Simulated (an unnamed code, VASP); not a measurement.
What PBE and G₀W₀@PBE cost for N

The system is a crystal of composition N. A run at the G₀W₀@PBE level (4 atoms, 4×4×4 k mesh) took 2.3 min in the unnamed code, on 2 threads of an Arm Neoverse V1.

Cell: 4 atoms, space group P4_2/mnm, edges of 3.961, 3.961 and 5.133 Å, angles of 90°, 20.13 Å³ per atom. Single points, computed with the unnamed code. Settings: no spin polarisation.

Method      Basis        k mesh  Gap (eV)  Pressure (GPa)  Largest force (eV/Å)  Wall time  Hardware                    Notes
PBE         PAW, 420 eV  6×6×6   6.85      2.7             1.152                 1.8 s      2 threads, Arm Neoverse V1  also forces, stress and bands on a path
r²SCAN      PAW, 500 eV  6×6×6   7.49      0.3             0.065                 4.3 s      2 threads, Arm Neoverse V1  also forces, stress and bands on a path
HSE06       PAW, 420 eV  4×4×4   9.12      −0.3            0.830                 65 s       2 threads, Arm Neoverse N1  also forces, stress and bands on a path
PBE0        PAW, 420 eV  4×4×4   9.92      −0.3            0.859                 64 s       2 threads, Arm Neoverse N1  also forces, stress and bands on a path
G₀W₀@HSE06  PAW, 420 eV  4×4×4   13.61     –               –                     6.1 min    2 threads, Arm Neoverse V1  302 empty bands; screening to 140 eV; contour deformation
G₀W₀@LDA    PAW, 420 eV  4×4×4   12.65     –               –                     2.2 min    2 threads, Arm Neoverse V1  302 empty bands; screening to 140 eV; contour deformation
G₀W₀@PBE    PAW, 420 eV  4×4×4   12.86     –               –                     2.3 min    2 threads, Arm Neoverse V1  302 empty bands; screening to 140 eV; contour deformation

No ratio to PBE is drawn for the higher levels, since the runs differ in hardware or settings. The 13.61 eV of G₀W₀@HSE06 is a quasiparticle gap; its starting point has 9.12 eV.

Starting cell: 4 atoms, space group P4_2/mnm, edges of 4.107, 4.107 and 5.367 Å, angles of 90°, 22.63 Å³ per atom. Relaxation of cell and atoms, computed with VASP 6.6.1. Settings: plane waves to 910 eV with PAW (N_h); a 6×6×4 k mesh; no spin polarisation; r²SCAN. Result: relaxed volume 21.96 Å³/atom, gap 7.74 eV.

The G₀W₀@PBE run was launched with:
    dft run input.yaml --threads 2 --pin off --max-ram 3686MiB --backend cpu --events-out ev --progress --plain --runs-dir out

Each time is the wall time of a single run on a shared host, where other jobs can slow it. The unnamed code was a development build of December 2026, and later builds may differ in speed. Gaps are read on the k mesh, which can miss the band edges. Results belong to these settings; their convergence is not shown here.
